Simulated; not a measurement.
# How long does r²SCAN take for KHg2?

The system is a crystal of composition KHg2. A relaxation of cell and atoms at the r²SCAN level (6 atoms, 8×8×8 k mesh) finished in 13 min, on 1 thread of an Arm Neoverse V1.

Starting cell: 6 atoms, space group Imma, edges of 6.503 Å, angles of 133.2°, 103° and 95.2°, 30.55 Å³ per atom. Relaxations of cell and atoms, computed with an electronic-structure code. Settings: no spin polarisation.
- PBE (plane waves to 420 eV with PAW; 10×10×10 mesh): 12 min on 1 thread of an Intel Xeon Platinum 8259CL (Cascade Lake); relaxed volume 34.18 Å³/atom, no gap
- PBEsol (plane waves to 420 eV with PAW; 8×8×8 mesh): 4.7 min on 1 thread of an Arm Neoverse V1; relaxed volume 30.04 Å³/atom, no gap
- r²SCAN (plane waves to 500 eV with PAW; 8×8×8 mesh): 13 min on 1 thread of an Arm Neoverse V1; relaxed volume 31.54 Å³/atom, no gap

No ratio to PBE is drawn for r²SCAN, since the runs differ in hardware and settings.

The r²SCAN run was launched with `dft run input.yaml --threads 1 --pin off --max-ram 2560MiB --backend cpu --events-out ev --progress --plain --runs-dir out`.

Times are wall-clock times, each measured once on a shared host, where other jobs can slow it. The times of the program are those of a development build of December 2026. Results belong to these settings; their convergence is not shown here.
